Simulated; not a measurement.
# Timings for C5H7FO2S: HF and r²SCAN

C5H7FO2S (SMILES CC1=CC(F)S(=O)(=O)C1) has 16 atoms, and is taken here as neutral and with spin multiplicity 1. A run at the r²SCAN-D4/def2-SVP level (165 basis functions) needed 2.6 s, on 4 threads of an Arm Neoverse V1. Every run below took under ten seconds.

Neighbour distances include: S–O 1.43 Å, C–S 1.84 to 1.86 Å, C–F 1.37 Å, C–C 1.34 to 1.49 Å. Single points, computed with an electronic-structure code. Each one ran with 4 threads of an Arm Neoverse V1.
- r²SCAN-D4 (def2-SVP, 165 functions; no search from other starts): 2.6 s; energy −842.41875 hartree
- HF (STO-3G, 56 functions): 0.32 s; energy −829.58674 hartree

No ratio is drawn from the two times, since the runs differ in settings.

The r²SCAN-D4/def2-SVP run was launched with `dft run input.yaml --threads 4 --pin off --max-ram 7830MiB --events-out events.jsonl --progress --plain --runs-dir runs`.

Times are wall-clock times, each measured once on a host shared with other jobs, which makes it rough. The program was a development build of December 2026, and later builds may differ in speed. Unless noted, its times include a search for a lower state from other starts. Results belong to these settings; their convergence is not shown here.
